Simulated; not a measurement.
How long does CCSD(T) take for C5H6BrN?

C5H6BrN (SMILES Cc1c[nH]c(Br)c1) has 13 atoms, and is taken here as neutral and with spin multiplicity 1. A run at the CCSD(T)/def2-SVP level (146 basis functions) took 19 s, on 2 threads of an Intel Xeon 6975P-C (Granite Rapids).

Neighbour distances include: C–Br 1.88 Å, C–N 1.37 to 1.38 Å, C–C 1.39 to 1.50 Å, N–H 1.02 Å. Single points, computed with an electronic-structure code. Each one ran with 2 threads of an Intel Xeon 6975P-C (Granite Rapids).

Method   Basis                       Energy (hartree)  Correlation energy (hartree)  Wall time  Notes
MP2      def2-TZVPP (318 functions)  −2821.06106       −1.29530                      13 s       15 frozen orbitals
CCSD(T)  def2-SVP (146 functions)    −2820.32543       −1.14581                      19 s       15 frozen orbitals

No ratio is drawn from the two times, since the runs differ in settings.

Another geometry was used too. Neighbour distances include: C–Br 1.88 Å, C–N 1.36 Å, C–C 1.37 to 1.49 Å, N–H 1.01 Å. Single point, computed with an electronic-structure code. Settings: def2-SVP (146 functions); no search from other starts. r²SCAN-D4 took 1.6 s on 2 threads of an Intel Xeon 6975P-C (Granite Rapids). Result: energy −2822.39770 hartree, HOMO–LUMO gap 4.81 eV.

The CCSD(T)/def2-SVP run was launched with:
    dft run input.yaml --threads 2 --pin off --max-ram 5220MiB --events-out events.jsonl --progress --plain --runs-dir runs

Each time is the wall time of a single run on a shared host, where other jobs can slow it. The program was a development build of December 2026, and later builds may differ in speed. Unless noted, its times include a search for a lower state from other starts. The results hold for the settings shown, and need not be converged.
